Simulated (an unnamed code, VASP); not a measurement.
NaF at 2 levels of theory: results, times and hardware

The system is a crystal of composition NaF. A relaxation of cell and atoms at the r²SCAN+rVV10 level (4 atoms, 10×10×10 k mesh) finished in 6.0 min in the unnamed code, on 2 threads of an AMD EPYC (Zen 3).

Starting cell: 4 atoms, space group I4/mmm, edges of 7.956 Å, angles of 156.9°, 156.9° and 33°, 19.44 Å³ per atom. Relaxation of cell and atoms, computed with the unnamed code. Settings: plane waves to 500 eV with PAW; a 10×10×10 k mesh; no spin polarisation. r²SCAN+rVV10 took 6.0 min on 2 threads of an AMD EPYC (Zen 3). Result: relaxed volume 15.94 Å³/atom, gap 5.94 eV.

Another cell: 2 atoms, space group I4/mmm, edges of 3.183, 3.183 and 3.286 Å, angles of 61°, 61° and 90°, 12.13 Å³ per atom. Single point with forces and stress, computed with VASP 6.6.1. Settings: plane waves to 520 eV with PAW (F, Na_pv); an 11×11×14 k mesh; no spin polarisation; symmetry off; PBEsol. Result: gap 6.29 eV, pressure 1.6 GPa.

The r²SCAN+rVV10 run was launched with:
    dft run input.yaml --threads 2 --pin off --max-ram 2211MiB --backend cpu --events-out ev --progress --plain --runs-dir out

Times are wall-clock times, each measured once on a host shared with other jobs, which makes it rough. The times of the unnamed code are those of a development build of December 2026. Gaps are read on the k mesh, which can miss the band edges. The results hold for the settings shown, and need not be converged.
